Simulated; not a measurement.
# BSiH6O3Cl: results and run times by method

BSiH6O3Cl has 12 atoms, and is taken here as neutral and with spin multiplicity 1. A geometry optimisation at the B3LYP/def2-SVP level (122 basis functions) finished in 1.9 min, on 4 threads of an Arm Neoverse V1. Every run below took under five minutes.

Neighbour distances at the start include: B–Cl 1.85 Å, Si–O 1.68 Å, B–O 1.35 Å, Si–H 1.48 to 1.50 Å. No bond of normal length joins BH2O2Cl and SiH4O, which come within 2.57 Å. Geometry optimisation, computed with an electronic-structure code. Settings: def2-SVP (122 functions). B3LYP took 1.9 min on 4 threads of an Arm Neoverse V1. Result: energy −1003.61890 hartree, dipole 1.91 D.

Neighbour distances at the start include: B–Cl 1.79 Å, Si–O 1.70 Å, B–O 1.36 to 1.40 Å, Si–H 1.49 to 1.50 Å. No bond of normal length joins BH2O2Cl and SiH4O, which come within 2.21 Å. Geometry optimisation, computed with an electronic-structure code. Settings: def2-SVP (122 functions). BLYP took 23 s on 4 threads of an Intel Xeon Platinum 8488C (Sapphire Rapids). Result: energy −1003.49981 hartree, dipole 3.47 D.

The B3LYP run was launched with `dft run input.yaml --threads 4 --pin off --max-ram 5120MiB --backend cpu --events-out ev --progress --plain --runs-dir out`.

Times are wall-clock times, each measured once on a shared host, where other jobs can slow it. The times of the program are those of a development build of December 2026. Unless noted, its times include a search for a lower state from other starts. The results hold for the settings shown, and need not be converged.
